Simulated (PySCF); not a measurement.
# How long does PBE0 take for C3H7FGe?

C3H7FGe (SMILES FC=C[CH2][GeH3]) has 12 atoms, and is taken here as neutral and with spin multiplicity 1. An NMR calculation at the PBE0/pcSseg-1 level (144 basis functions) needed 15 s in PySCF, on 1 thread of an Arm Neoverse V1. Every run below took under a minute.

Neighbour distances include: Ge–C 1.98 Å, C–F 1.35 Å, C–C 1.32 to 1.49 Å, Ge–H 1.49 to 1.50 Å. NMR calculations, computed with PySCF 2.14.0 (with in-house routines). Settings: density fitting. Each one ran with 1 thread of an Arm Neoverse V1.
- HCTH407 (Sadlej pVTZ, 223 functions; continuum solvent, chloroform; also field gradients): 29 s; mean C shielding 101.0 ppm, mean H shielding 27.87 ppm, HOMO–LUMO gap 5.54 eV
- LC-ωPBE (pcSseg-1, 144 functions; continuum solvent, dichloromethane): 16 s; mean C shielding 94.1 ppm, mean H shielding 27.97 ppm, HOMO–LUMO gap 13.06 eV
- PBE0 (pcSseg-1, 144 functions; also field gradients): 15 s; mean C shielding 91.7 ppm, mean H shielding 27.90 ppm, HOMO–LUMO gap 7.93 eV

No ratio to HCTH407 is drawn for LC-ωPBE/pcSseg-1 or PBE0/pcSseg-1, since the runs differ in settings.

Each time is the wall time of a single run on a shared host, where other jobs can slow it. The results hold for the settings shown, and need not be converged.
